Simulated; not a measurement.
# The cost of calculations on BH2OF2

BH2OF2 has 6 atoms, and is taken here as neutral and with spin multiplicity 2. A geometry optimisation at the B3LYP-D4/cc-pVDZ level (66 basis functions) needed 12 s, on 2 threads of an Arm Neoverse V1.

Neighbour distances at the start: B–F 1.34 to 1.36 Å, O–H 0.97 to 0.99 Å. No bond of normal length joins BF2 and H2O, which come within 1.90 Å. Geometry optimisation, computed with an electronic-structure code. Settings: cc-pVDZ (66 functions); unrestricted. B3LYP-D4 took 12 s on 2 threads of an Arm Neoverse V1. Result: energy −301.01839 hartree, dipole 4.29 D.

Neighbour distances at the start: B–F 1.35 Å, O–H 0.98 to 0.99 Å. No bond of normal length joins BF2 and H2O, which come within 1.88 Å. Geometry optimisation, computed with an electronic-structure code. Settings: def2-SVP (66 functions); unrestricted. PBE-D4 took 8.4 s on 2 threads of an Intel Xeon 6975P-C (Granite Rapids). Result: energy −300.46659 hartree, dipole 4.23 D.

The B3LYP-D4/cc-pVDZ run was launched with `dft run input.yaml --threads 2 --pin off --max-ram 3072MiB --backend cpu --events-out ev --progress --plain --runs-dir out`.

Each time is the wall time of a single run on a host shared with other jobs, which makes it rough. The times of the program are those of a development build of December 2026. Unless noted, its times include a search for a lower state from other starts. The results hold for the settings shown, and need not be converged.
